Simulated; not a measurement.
# What PBE and HSE06 cost for C2H3NO2

C2H3NO2 has 8 atoms, and is taken here with a charge of −1 and with spin multiplicity 2. A run at the HSE06/aug-cc-pVDZ level (142 basis functions) needed 26 s, on 2 threads of an Intel Xeon at 2.5 GHz. Every run below took under five minutes.

Neighbour distances include: C–O 1.21 to 1.34 Å, C–N 1.29 Å, C–C 1.46 Å, O–H 0.97 Å. Single points with forces, computed with an electronic-structure code. Settings: unrestricted. Each one ran with 2 threads of an Intel Xeon at 2.5 GHz.

| Method | Basis | Energy (hartree) | Wall time |
| --- | --- | --- | --- |
| PBE | aug-pcseg-2 (299 functions) | −282.97519 | 2.7 min |
| HSE06 | aug-cc-pVDZ (142 functions) | −282.87581 | 26 s |

No cost ratio is given, since the runs differ in settings.

The HSE06/aug-cc-pVDZ run was launched with `dft run in.yaml --threads 2 --pin off --events-out ev --progress --plain --max-ram 4352MiB`.

Times are wall-clock times, each measured once on a shared host, where other jobs can slow it. The times of the program are those of a development build of December 2026. Unless noted, its times include a search for a lower state from other starts. The results hold for the settings shown, and need not be converged.
